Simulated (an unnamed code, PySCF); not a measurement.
# Timings for C4H8F: r²SCAN, CCSD(T) and more

C4H8F (SMILES C[C](C)CF) has 13 atoms, and is taken here as neutral and with spin multiplicity 2. A run at the CCSD(T)/def2-SVP level (110 basis functions) took 2.4 min in the unnamed code, on 2 threads of an AMD EPYC (Zen 3).

Neighbour distances: C–F 1.42 Å, C–C 1.49 to 1.50 Å, C–H 1.10 Å. Single points, run with the unnamed code. Settings: unrestricted. Hardware for each run: 2 threads of an AMD EPYC (Zen 3).

| Method | Basis | Energy (hartree) | Correlation energy (hartree) | Wall time | Notes |
| --- | --- | --- | --- | --- | --- |
| MP2 | def2-TZVPP (267 functions) | −256.54363 | −0.91496 | 33 s | 5 frozen orbitals |
| CCSD(T) | def2-SVP (110 functions) | −256.13975 | −0.80695 | 2.4 min | 5 frozen orbitals |

No ratio is drawn from the two times, since the runs differ in settings.

Another geometry was used too. Neighbour distances: C–F 1.39 Å, C–C 1.48 to 1.49 Å, C–H 1.10 to 1.11 Å. Single point, run with PySCF 2.14.0 (with in-house routines). Settings: def2-TZVP (203 functions); unrestricted; density fitting; M06-2X. Result: energy −257.00906 hartree, dipole 1.75 D.

Another geometry was used too. Neighbour distances: C–F 1.41 Å, C–C 1.48 Å, C–H 1.09 to 1.10 Å. Single point, run with the unnamed code. Settings: def2-SVP (110 functions); unrestricted; no search from other starts. r²SCAN-D4 took 8.5 s on 2 threads of an AMD EPYC (Zen 3). Result: energy −256.69176 hartree.

The CCSD(T)/def2-SVP run was launched with `dft run input.yaml --threads 2 --pin off --max-ram 4350MiB --events-out events.jsonl --progress --plain --runs-dir runs`.

Times are wall-clock times, each measured once on a shared host, where other jobs can slow it. The times of the unnamed code are those of a development build of December 2026. Unless noted, its times include a search for a lower state from other starts. The results hold for the settings shown, and need not be converged.
